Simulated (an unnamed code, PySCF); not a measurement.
# GeSiH3Cl2F at 3 levels of theory: results, times and hardware

GeSiH3Cl2F (SMILES [F][Ge]([SiH3])([Cl])[Cl]) has 8 atoms, and is taken here as neutral and with spin multiplicity 1.

Neighbour distances: Ge–Cl 2.14 Å, Ge–Si 2.42 Å, Ge–F 1.82 Å, Si–H 1.46 Å. Single points, run with the unnamed code. Each one ran with 2 threads of an Intel Xeon Platinum 8259CL (Cascade Lake).
- r²SCAN-D4 (def2-SVP, 115 functions; no search from other starts): 2.9 s; energy −3387.81664 hartree, HOMO–LUMO gap 5.73 eV
- HF (STO-3G, 53 functions): 0.63 s; energy −3346.44738 hartree

No cost ratio is given, since the runs differ in settings.

Another geometry was used too. Neighbour distances: Ge–Cl 2.14 to 2.15 Å, Ge–Si 2.38 Å, Ge–F 1.73 Å, Si–H 1.49 Å. NMR calculation with field gradients, computed with PySCF 2.14.0 (with in-house routines). Settings: pcSseg-2 (270 functions); density fitting; PBE0. Result: mean H shielding 27.25 ppm, HOMO–LUMO gap 7.60 eV.

The r²SCAN-D4/def2-SVP run was launched with `dft run input.yaml --threads 2 --pin off --max-ram 4350MiB --events-out events.jsonl --progress --plain --runs-dir runs`.

Each time is the wall time of a single run on a shared host, where other jobs can slow it. The times of the unnamed code are those of a development build of December 2026. Unless noted, its times include a search for a lower state from other starts. Results belong to these settings; their convergence is not shown here.
